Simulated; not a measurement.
C4H7BF2 at 3 levels of theory: results, times and hardware

C4H7BF2 (SMILES CC1CC1B(F)F) has 14 atoms, and is taken here as neutral and with spin multiplicity 1. A run at the CCSD(T)/def2-SVP level (133 basis functions) took 24 s, on 4 threads of an Arm Neoverse V1.

Neighbour distances: B–F 1.33 Å, C–C 1.49 to 1.54 Å, B–C 1.54 Å, C–H 1.09 to 1.10 Å. Single points, run with an electronic-structure code. Each one ran with 4 threads of an Arm Neoverse V1.

Method   Basis                       Energy (hartree)  Correlation energy (hartree)  Wall time  Notes
MP2      def2-TZVPP (315 functions)  −380.64374        −1.26543                      6.9 s      7 frozen orbitals
CCSD(T)  def2-SVP (133 functions)    −380.01701        −1.08307                      24 s       7 frozen orbitals

No cost ratio is given, since the runs differ in settings.

Another geometry was used too. Neighbour distances: B–F 1.32 Å, C–C 1.48 to 1.53 Å, B–C 1.54 Å, C–H 1.08 to 1.09 Å. Single point, computed with an electronic-structure code. Settings: def2-SVP (133 functions); no search from other starts. r²SCAN-D4 took 1.8 s on 4 threads of an Arm Neoverse V1. Result: energy −380.80169 hartree.

The CCSD(T)/def2-SVP run was launched with:
    dft run input.yaml --threads 4 --pin off --max-ram 7830MiB --events-out events.jsonl --progress --plain --runs-dir runs

Times are wall-clock times, each measured once on a shared host, where other jobs can slow it. The program was a development build of December 2026, and later builds may differ in speed. Unless noted, its times include a search for a lower state from other starts. The results hold for the settings shown, and need not be converged.
